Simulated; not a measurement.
# How long does r²SCAN take for CH2AlClSi?

CH2AlClSi (SMILES [Cl][AlH-]1[CH]=[Si+]1) has 6 atoms, and is taken here as neutral and with spin multiplicity 3, which need not be its ground state. A run at the r²SCAN-D4/def2-SVP level (78 basis functions) took 3.9 s, on 1 thread of an Intel Xeon Platinum 8488C (Sapphire Rapids).

Neighbour distances include: Al–Cl 2.04 Å, Al–Si 2.48 Å, Si–C 1.86 Å, Al–C 2.02 Å. Single points, run with an electronic-structure code. Settings: unrestricted. Each one ran with 1 thread of an Intel Xeon Platinum 8488C (Sapphire Rapids).
- r²SCAN-D4 (def2-SVP, 78 functions; no search from other starts): 3.9 s; energy −1030.90871 hartree
- HF (STO-3G, 34 functions): 1.5 s; energy −1017.70108 hartree

No ratio is drawn from the two times, since the runs differ in settings.

The r²SCAN-D4/def2-SVP run was launched with `dft run input.yaml --threads 1 --pin off --max-ram 2610MiB --events-out events.jsonl --progress --plain --runs-dir runs`.

Each time is the wall time of a single run on a shared host, where other jobs can slow it. The program was a development build of December 2026, and later builds may differ in speed. Unless noted, its times include a search for a lower state from other starts. The results hold for the settings shown, and need not be converged.
